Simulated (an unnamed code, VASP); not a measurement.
# Al2SnS4 at 2 levels of theory: results, times and hardware

The system is a crystal of composition Al2SnS4. A relaxation of cell and atoms at the r²SCAN+rVV10 level (7 atoms, 4×4×8 k mesh) needed 85 min in VASP, with 1 MPI rank on an Intel Xeon (Emerald Rapids).

Starting cell: 7 atoms, space group Immm, edges of 7.249, 7.249 and 3.474 Å, angles of 76.2°, 76.2° and 51.4°, 19.66 Å³ per atom. Relaxation of cell and atoms, run with VASP 6.6.1. Settings: plane waves to 550 eV with PAW (Al, S, Sn_d); a 4×4×8 k mesh; no spin polarisation. r²SCAN+rVV10 took 85 min with 1 MPI rank on an Intel Xeon (Emerald Rapids). Result: relaxed volume 19.88 Å³/atom, no gap.

The time of r²SCAN+rVV10 includes a first relaxation with PBE, which took 12 min.

Starting cell: 7 atoms, space group P1, edges of 7.232, 7.235 and 3.512 Å, angles of 77.3°, 76.2° and 52.2°, 20.03 Å³ per atom. Relaxation of cell and atoms, computed with the unnamed code. Further output: fields on a grid. Settings: plane waves to 420 eV with PAW; a 4×4×6 k mesh; no spin polarisation; PBEsol. Result: relaxed volume 21.75 Å³/atom, gap 0.90 eV.

Each step of the r²SCAN+rVV10 run was launched with `mpirun -np 1 vasp_std > vasp.out`.

Each time is the wall time of a single run on a host shared with other jobs, which makes it rough. The unnamed code was a development build of December 2026. Gaps are read on the k mesh, which can miss the band edges. Results belong to these settings; their convergence is not shown here.
